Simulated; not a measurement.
# CH6BClGe at 11 levels of theory: results, times and hardware

CH6BClGe has 10 atoms, and is taken here as neutral and with spin multiplicity 1. A run at the CCSD(T)/def2-TZVPP level (236 basis functions) needed 30 s, on 4 threads of an Intel Xeon 6975P-C (Granite Rapids). Every run below took under a minute.

Neighbour distances include: B–Ge 2.06 Å, C–Cl 1.83 Å, B–Cl 2.16 Å, B–C 1.56 Å. Single points, run with an electronic-structure code. Hardware for each run: 4 threads of an Intel Xeon 6975P-C (Granite Rapids).

| Method | Basis | Energy (hartree) | Correlation energy (hartree) | HOMO–LUMO gap (eV) | Dipole (D) | Wall time | Notes |
| --- | --- | --- | --- | --- | --- | --- | --- |
| LDA | def2-TZVPP (236 functions) | −2598.43591 | – | 4.67 | – | 0.65 s |  |
| BLYP-D4 | def2-TZVPP (236 functions) | −2603.79641 | – | 4.83 | – | 1.1 s |  |
| B97M-V | def2-TZVPP (236 functions) | −2603.28311 | – | 5.45 | – | 4.0 s |  |
| r²SCAN-D4 | def2-TZVPP (236 functions) | −2603.69358 | – | 5.41 | 2.15 | 2.2 s | also forces |
| HSE06-D4 | def2-TZVPP (236 functions) | −2603.26828 | – | 6.22 | – | 1.8 s |  |
| PBE0-D4 | def2-TZVPP (236 functions) | −2603.28084 | – | 7.00 | – | 1.6 s |  |
| r²SCANh-D4 | def2-TZVPP (236 functions) | −2603.68289 | – | 6.19 | – | 2.5 s |  |
| PBE-QIDH | def2-TZVPP (236 functions) | −2602.85409 | – | – | – | 2.8 s | 16 frozen orbitals |
| MP2 | def2-QZVPP (453 functions) | −2602.00817 | −1.03699 | – | – | 13 s | 16 frozen orbitals |
| RPA@PBE | def2-TZVPP (236 functions) | −2602.09460 | −1.24222 | – | – | 2.5 s | 16 frozen orbitals |
| CCSD(T) | def2-TZVPP (236 functions) | −2601.72958 | −0.81602 | – | – | 30 s | 16 frozen orbitals |

With matching settings and hardware, PBE-QIDH/def2-TZVPP took about 2.7 times as long as BLYP-D4/def2-TZVPP, RPA@PBE/def2-TZVPP about 2.4 times and CCSD(T)/def2-TZVPP about 29 times. No ratio to BLYP-D4/def2-TZVPP is drawn for r²SCAN-D4/def2-TZVPP or MP2/def2-QZVPP, since the runs differ in settings.

The CCSD(T)/def2-TZVPP run was launched with `dft run in.yaml --threads 4 --pin off --events-out ev --progress --plain --max-ram 10444MiB`.

Each time is the wall time of a single run on a host shared with other jobs, which makes it rough. The times of the program are those of a development build of December 2026. Unless noted, its times include a search for a lower state from other starts. Results belong to these settings; their convergence is not shown here.
